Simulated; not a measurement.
Timings for C2H9GeNSi: BLYP, CCSD(T) and more

C2H9GeNSi (SMILES C=C[N]([SiH3])[GeH3]) has 14 atoms, and is taken here as neutral and with spin multiplicity 1. A run at the CCSD(T)/def2-TZVPP level (309 basis functions) needed 22 min, on 4 threads of an Arm Neoverse V2.

Neighbour distances include: Ge–N 1.85 Å, Si–N 1.74 Å, C–N 1.39 Å, C–C 1.33 Å. Single points, run with an electronic-structure code. Each run used 4 threads of an Arm Neoverse V2.

Method     Basis                       Energy (hartree)  Correlation energy (hartree)  HOMO–LUMO gap (eV)  Dipole (D)  Wall time  Notes
BLYP-D4    def2-TZVPP (309 functions)  −2502.93482       –                             4.40                –           3.6 s
revPBE-D4  def2-TZVPP (309 functions)  −2502.69335       –                             4.47                –           3.7 s
B97M-V     def2-TZVPP (309 functions)  −2502.46092       –                             4.84                –           15 s
r²SCAN-D4  def2-TZVPP (309 functions)  −2502.81078       –                             4.93                1.21        8.5 s      also forces
HSE06-D4   def2-TZVPP (309 functions)  −2502.36849       –                             5.58                –           6.5 s
PBE0-D4    def2-TZVPP (309 functions)  −2502.38354       –                             6.35                –           6.5 s
ωB97X-V    def2-TZVPP (309 functions)  −2502.65149       –                             10.63               –           14 s
B2PLYP     def2-TZVPP (309 functions)  −2502.31553       –                             –                   –           12 s       17 frozen orbitals
MP2        def2-QZVPP (600 functions)  −2501.07714       −1.23544                      –                   –           53 s       17 frozen orbitals
RPA@PBE    def2-TZVPP (309 functions)  −2501.26508       −1.56117                      –                   –           11 s       17 frozen orbitals
CCSD(T)    def2-TZVPP (309 functions)  −2500.80120       −1.01743                      –                   –           22 min     17 frozen orbitals

On like hardware and at like settings, B2PLYP/def2-TZVPP took about 3.2 times as long as BLYP-D4/def2-TZVPP, RPA@PBE/def2-TZVPP about 3.0 times and CCSD(T)/def2-TZVPP about 380 times. No ratio to BLYP-D4/def2-TZVPP is drawn for r²SCAN-D4/def2-TZVPP or MP2/def2-QZVPP, since the runs differ in settings.

The CCSD(T)/def2-TZVPP run was launched with:
    dft run in.yaml --threads 4 --pin off --events-out ev --progress --plain --max-ram 11315MiB

Times are wall-clock times, each measured once on a shared host, where other jobs can slow it. The times of the program are those of a development build of December 2026. Unless noted, its times include a search for a lower state from other starts. The results hold for the settings shown, and need not be converged.
